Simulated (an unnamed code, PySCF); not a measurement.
# Timings for C3H7BF2O2: r²SCAN and more

C3H7BF2O2 (SMILES COC(OC)B(F)F) has 15 atoms, and is taken here as neutral and with spin multiplicity 1.

Neighbour distances: C–O 1.41 to 1.42 Å, B–F 1.31 Å, B–C 1.61 Å, C–H 1.09 to 1.11 Å. Single points, computed with the unnamed code. Hardware for each run: 4 threads of an Arm Neoverse V1.
- r²SCAN-D4 (def2-SVP, 147 functions; no search from other starts): 2.0 s; energy −492.98578 hartree
- HF (STO-3G, 47 functions): 0.20 s; energy −484.54846 hartree

No cost ratio is given, since the runs differ in settings.

Another geometry was used too. Neighbour distances: C–O 1.39 to 1.42 Å, B–F 1.31 Å, B–C 1.62 Å, C–H 1.09 to 1.12 Å. NMR calculation with field gradients, run with PySCF 2.14.0 (with in-house routines). Settings: pcSseg-1 (171 functions); density fitting; ωB97X. Result: mean C shielding 116.8 ppm, mean H shielding 28.15 ppm, HOMO–LUMO gap 12.31 eV.

The r²SCAN-D4/def2-SVP run was launched with `dft run input.yaml --threads 4 --pin off --max-ram 7830MiB --events-out events.jsonl --progress --plain --runs-dir runs`.

Each time is the wall time of a single run on a host shared with other jobs, which makes it rough. The unnamed code was a development build of December 2026, and later builds may differ in speed. Unless noted, its times include a search for a lower state from other starts. Results belong to these settings; their convergence is not shown here.
